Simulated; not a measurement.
# C5H9O: results and run times by method

C5H9O (SMILES CC(C)=C(C)[O]) has 15 atoms, and is taken here as neutral and with spin multiplicity 2. A run at the PBE0-D4/def2-TZVP level (240 basis functions) finished in 27 s, on 2 threads of an AMD EPYC (Zen 3). Every run below took under a minute.

Neighbour distances: C–O 1.23 Å, C–C 1.43 to 1.52 Å, C–H 1.08 to 1.09 Å. Single points, run with an electronic-structure code. Settings: unrestricted. Each run used 2 threads of an AMD EPYC (Zen 3).

| Method | Basis | Energy (hartree) | Wall time | Notes |
| --- | --- | --- | --- | --- |
| r²SCAN-D4 | def2-SVP (129 functions) | −270.77991 | 16 s | no search from other starts |
| HF | STO-3G (39 functions) | −266.08990 | 4.5 s |  |

No ratio is drawn from the two times, since the runs differ in settings. ⟨S²⟩ of the unrestricted determinant reaches 1.05, against 0.75 for a pure spin state.

Another geometry was used too. Neighbour distances: C–O 1.23 Å, C–C 1.45 to 1.51 Å, C–H 1.10 to 1.11 Å. Single point, computed with an electronic-structure code. Settings: def2-TZVP (240 functions); unrestricted. PBE0-D4 took 27 s on 2 threads of an AMD EPYC (Zen 3). Result: energy −270.92640 hartree.

The PBE0-D4/def2-TZVP run was launched with `dft run input.yaml --threads 2 --pin off --max-ram 4350MiB --events-out events.jsonl --progress --plain --runs-dir runs`.

Each time is the wall time of a single run on a host shared with other jobs, which makes it rough. The program was a development build of December 2026, and later builds may differ in speed. Unless noted, its times include a search for a lower state from other starts. The results hold for the settings shown, and need not be converged.
